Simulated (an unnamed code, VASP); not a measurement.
# The cost of calculations on LuPbBr5

The system is a crystal of composition LuPbBr5. A relaxation of cell and atoms at the r²SCAN+rVV10 level (7 atoms, 6×6×6 k mesh) needed 2.7 min in the unnamed code, on 4 threads of an Arm Neoverse N1.

Starting cell: 7 atoms, space group Immm, edges of 7.632 Å, angles of 139.3°, 108.5° and 85.7°, 37.85 Å³ per atom. Relaxation of cell and atoms, computed with the unnamed code. Settings: plane waves to 500 eV with PAW; a 6×6×6 k mesh; no spin polarisation. r²SCAN+rVV10 took 2.7 min on 4 threads of an Arm Neoverse N1. Result: relaxed volume 38.21 Å³/atom, gap 2.83 eV.

The cell is the same as at the start above. Single point with forces and stress, computed with VASP 6.6.1. Settings: plane waves to 520 eV with PAW (Br, Lu, Pb_d); a 6×6×6 k mesh; no spin polarisation; PBEsol. Result: gap 2.39 eV, pressure 0.1 GPa, largest force 0.020 eV/Å.

The r²SCAN+rVV10 run was launched with `dft run input.yaml --threads 4 --pin off --max-ram 4608MiB --backend cpu --events-out ev --progress --plain --runs-dir out`.

Each time is the wall time of a single run on a host shared with other jobs, which makes it rough. The times of the unnamed code are those of a development build of December 2026. Gaps are read on the k mesh, which can miss the band edges. Results belong to these settings; their convergence is not shown here.
